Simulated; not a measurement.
# B3H5O7: results and run times by method

B3H5O7 has 15 atoms, and is taken here with a charge of −1 and with spin multiplicity 2. A run at the PBE0-D4/def2-SVP level (165 basis functions) took 6.0 s, on 4 threads of an AMD EPYC 7R43 (Zen 3). Every run below took under ten seconds.

Neighbour distances: O–O 1.47 Å, B–O 1.35 to 1.40 Å, O–H 0.97 to 0.98 Å, B–H 1.21 Å. Single points, run with an electronic-structure code. Settings: def2-SVP (165 functions); unrestricted; no search from other starts. Each run used 4 threads of an AMD EPYC 7R43 (Zen 3).

| Method | Energy (hartree) | Wall time | Notes |
| --- | --- | --- | --- |
| PBE-D4 | −603.31064 | 3.1 s | started from an earlier run |
| BHLYP-D4 | −603.66146 | 4.9 s | started from an earlier run |
| PBE0-D4 | −603.30331 | 6.0 s |  |

No ratio to PBE-D4 is drawn for BHLYP-D4 or PBE0-D4, because of different settings or a start from an earlier run. The highest filled level lies above zero in at least one run, where the extra charge is then held only by the finite basis.

The PBE0-D4 run was launched with `dft run in.yaml --threads 4 --pin off --events-out ev --progress --plain --max-ram 4787MiB`.

Each time is the wall time of a single run on a shared host, where other jobs can slow it. The times of the program are those of a development build of December 2026. Results belong to these settings; their convergence is not shown here.
